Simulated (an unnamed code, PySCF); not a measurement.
# Timings for C2H11NSSi2: r²SCAN, CCSD(T) and more

C2H11NSSi2 (SMILES CC[SiH2]S[SiH2]N) has 17 atoms, and is taken here as neutral and with spin multiplicity 1. A run at the CCSD(T)/def2-SVP level (151 basis functions) took 28 s in the unnamed code, on 4 threads of an Arm Neoverse V1.

Neighbour distances include: Si–S 2.16 to 2.18 Å, Si–N 1.73 Å, Si–C 1.89 Å, C–C 1.53 Å. Single points, run with the unnamed code. Each one ran with 4 threads of an Arm Neoverse V1.
- MP2 (def2-TZVPP, 373 functions; 18 frozen orbitals): 15 s; energy −1113.17117 hartree, correlation energy −0.99787 hartree
- CCSD(T) (def2-SVP, 151 functions; 18 frozen orbitals): 28 s; energy −1112.57318 hartree, correlation energy −0.90082 hartree

No cost ratio is given, since the runs differ in settings.

Another geometry was used too. Neighbour distances include: Si–S 2.15 Å, Si–N 1.72 Å, Si–C 1.90 Å, C–C 1.53 Å. NMR calculation with field gradients, run with PySCF 2.14.0 (with in-house routines). Settings: pcSseg-1 (178 functions); density fitting; PBE0. Result: mean C shielding 177.9 ppm, mean H shielding 29.28 ppm, HOMO–LUMO gap 7.36 eV.

Neighbour distances include: Si–S 2.15 Å, Si–N 1.72 Å, Si–C 1.90 Å, C–C 1.53 Å. Single point, computed with the unnamed code. Settings: def2-SVP (151 functions); no search from other starts. r²SCAN-D4 took 2.4 s on 4 threads of an Arm Neoverse V1. Result: energy −1114.27726 hartree.

The CCSD(T)/def2-SVP run was launched with `dft run input.yaml --threads 4 --pin off --max-ram 7830MiB --events-out events.jsonl --progress --plain --runs-dir runs`.

Each time is the wall time of a single run on a host shared with other jobs, which makes it rough. The unnamed code was a development build of December 2026, and later builds may differ in speed. Unless noted, its times include a search for a lower state from other starts. The results hold for the settings shown, and need not be converged.
